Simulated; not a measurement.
# How long does r²SCAN take for NaSi2OCl2?

NaSi2OCl2 has 6 atoms, and is taken here as neutral and with spin multiplicity 2. A run at the r²SCAN-D4/def2-SVP level (101 basis functions) took 6.6 s, on 2 threads of an Arm Neoverse V1. Every run below took under ten seconds.

Neighbour distances include: Si–Cl 2.07 to 2.23 Å, Na–Cl 2.47 Å, Si–Si 2.26 Å, Na–Si 3.09 Å. Single points, computed with an electronic-structure code. Settings: unrestricted. Hardware for each run: 2 threads of an Arm Neoverse V1.

| Method | Basis | Energy (hartree) | Wall time | Notes |
| --- | --- | --- | --- | --- |
| r²SCAN-D4 | def2-SVP (101 functions) | −1736.29005 | 6.6 s | no search from other starts |
| HF | STO-3G (50 functions) | −1714.21450 | 0.68 s |  |

No cost ratio is given, since the runs differ in settings. ⟨S²⟩ of the unrestricted determinant reaches 1.04, against 0.75 for a pure spin state.

The r²SCAN-D4/def2-SVP run was launched with `dft run input.yaml --threads 2 --pin off --max-ram 4350MiB --events-out events.jsonl --progress --plain --runs-dir runs`.

Each time is the wall time of a single run on a shared host, where other jobs can slow it. The program was a development build of December 2026, and later builds may differ in speed. Unless noted, its times include a search for a lower state from other starts. Results belong to these settings; their convergence is not shown here.
